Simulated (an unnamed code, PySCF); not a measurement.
# How long does CCSD(T) take for C3H9AlO3?

C3H9AlO3 (SMILES C[O][Al]([O]C)[O]C) has 16 atoms, and is taken here as neutral and with spin multiplicity 1. A run at the CCSD(T)/def2-TZVPP level (354 basis functions) finished in 25 s in the unnamed code, on one NVIDIA H100 GPU and 2 threads of an AMD EPYC 7R13 (Zen 3).

Neighbour distances: Al–O 1.68 Å, C–O 1.40 Å, C–H 1.10 Å. Single points, computed with the unnamed code. Each run used one NVIDIA H100 GPU and 2 threads of an AMD EPYC 7R13 (Zen 3).

| Method | Basis | Energy (hartree) | Correlation energy (hartree) | HOMO–LUMO gap (eV) | Wall time | Notes |
| --- | --- | --- | --- | --- | --- | --- |
| BLYP-D4 | def2-TZVPP (354 functions) | −588.04628 | – | 5.26 | 11 s |  |
| revPBE-D4 | def2-TZVPP (354 functions) | −587.97725 | – | 5.38 | 5.5 s |  |
| B97M-V | def2-TZVPP (354 functions) | −587.99212 | – | 5.84 | 12 s |  |
| r²SCAN-D4 | def2-TZVPP (354 functions) | −587.91157 | – | 6.08 | 13 s | also forces |
| CAM-B3LYP-D4 | def2-TZVPP (354 functions) | −588.00416 | – | 10.08 | 9.0 s |  |
| HSE06-D4 | def2-TZVPP (354 functions) | −587.59827 | – | 6.96 | 11 s |  |
| PBE0-D4 | def2-TZVPP (354 functions) | −587.62244 | – | 7.74 | 8.0 s |  |
| PBE-QIDH | def2-TZVPP (354 functions) | −587.48411 | – | – | 10 s | 11 frozen orbitals |
| MP2 | def2-QZVPP (682 functions) | −587.07025 | −1.39914 | – | 8.5 s | 11 frozen orbitals |
| RPA@PBE | def2-TZVPP (354 functions) | −587.65475 | −2.08844 | – | 9.0 s | 11 frozen orbitals |
| CCSD(T) | def2-TZVPP (354 functions) | −587.04231 | −1.39586 | – | 25 s | 11 frozen orbitals |

No ratio to BLYP-D4/def2-TZVPP is drawn for the higher levels, because of different settings or a GPU on a shared host.

Another geometry was used too. Neighbour distances: Al–O 1.69 Å, C–O 1.39 Å, C–H 1.10 to 1.11 Å. Single points, computed with PySCF 2.14.0. Settings: density fitting. Each run used 4 threads of an AMD EPYC 9R45 (Zen 5).

| Method | Basis | Energy (hartree) | Correlation energy (hartree) | HOMO–LUMO gap (eV) | Dipole (D) | Notes |
| --- | --- | --- | --- | --- | --- | --- |
| PBE-D4 | def2-TZVPP (354 functions) | −587.58058 | – | 5.22 | 0.01 |  |
| r²SCAN-D4 | def2-TZVPP (354 functions) | −587.91042 | – | 6.01 | 0.01 |  |
| PBE0-D4 | def2-TZVPP (354 functions) | −587.62142 | – | 7.67 | 0.01 |  |
| B2PLYP | def2-TZVPP (354 functions) | −587.75056 | – | – | – | 11 frozen orbitals |
| MP2 | def2-TZVPP (354 functions) | −586.94659 | −1.30220 | – | – | 11 frozen orbitals |
| CCSD(T) | def2-SVP (147 functions) | −586.26566 | −1.11993 | – | – | 11 frozen orbitals |

The CCSD(T)/def2-TZVPP run was launched with `dft run in.yaml --threads 2 --pin off --events-out ev --progress --plain --max-ram 32768MiB --backend cuda --devices 0, --max-vram 18GiB`.

Times are wall-clock times, each measured once on a shared host, where other jobs can slow it. Other jobs may have used the GPU too. The unnamed code was a development build of December 2026, and later builds may differ in speed. Unless noted, its times include a search for a lower state from other starts. Results belong to these settings; their convergence is not shown here.
